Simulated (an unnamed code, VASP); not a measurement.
# What r²SCAN cost for BiSeBr

The system is a crystal of composition BiSeBr. A relaxation of cell and atoms at the r²SCAN+rVV10 level (6 atoms, 6×4×4 k mesh) needed 2.8 min in the unnamed code, on 2 threads of an Intel Xeon at 2.7 GHz.

Starting cell: 6 atoms, space group Pmmn, edges of 3.923, 5.786 and 8.763 Å, angles of 90°, 33.16 Å³ per atom. Relaxation of cell and atoms, computed with the unnamed code. Settings: plane waves to 500 eV with PAW; a 6×4×4 k mesh; no spin polarisation. r²SCAN+rVV10 took 2.8 min on 2 threads of an Intel Xeon at 2.7 GHz. Result: relaxed volume 33.08 Å³/atom, gap 1.06 eV.

Another cell: 6 atoms, edges of 3.955, 5.785 and 8.697 Å, angles of 90°, 90.1° and 90°, 33.16 Å³ per atom. Single point with forces and stress, computed with VASP 6.6.1. Settings: plane waves to 500 eV with PAW (Bi_d, Br, Se); a 4×4×2 k mesh; no spin polarisation; PBEsol. Result: gap 0.73 eV, pressure 0.0 GPa, largest force 0.027 eV/Å.

The r²SCAN+rVV10 run was launched with `dft run input.yaml --threads 2 --pin off --max-ram 2211MiB --backend cpu --events-out ev --progress --plain --runs-dir out`.

Times are wall-clock times, each measured once on a shared host, where other jobs can slow it. The unnamed code was a development build of December 2026, and later builds may differ in speed. Gaps are read on the k mesh, which can miss the band edges. The results hold for the settings shown, and need not be converged.
